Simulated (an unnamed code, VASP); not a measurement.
PdTeI2: PBEsol and r²SCAN

The system is a crystal of composition PdTeI2. A relaxation of cell and atoms at the r²SCAN+rVV10 level (4 atoms, 6×6×6 k mesh) needed 38 s in the unnamed code, on 2 threads of an AMD EPYC 9R45 (Zen 5).

Starting cell: 4 atoms, space group R-3m, edges of 8.228 Å, angles of 28°, 27.04 Å³ per atom. Relaxation of cell and atoms, computed with the unnamed code. Settings: plane waves to 500 eV with PAW; a 6×6×6 k mesh; no spin polarisation. r²SCAN+rVV10 took 38 s on 2 threads of an AMD EPYC 9R45 (Zen 5). Result: relaxed volume 27.98 Å³/atom, no gap.

The cell is the same as at the start above. Single point with forces and stress, run with VASP 6.6.1. Settings: plane waves to 500 eV with PAW (I, Pd, Te); a 6×6×6 k mesh; no spin polarisation; PBEsol. Result: no gap, pressure 0.0 GPa.

The r²SCAN+rVV10 run was launched with:
    dft run input.yaml --threads 2 --pin off --max-ram 2211MiB --backend cpu --events-out ev --progress --plain --runs-dir out

Each time is the wall time of a single run on a host shared with other jobs, which makes it rough. The unnamed code was a development build of December 2026, and later builds may differ in speed. The results hold for the settings shown, and need not be converged.
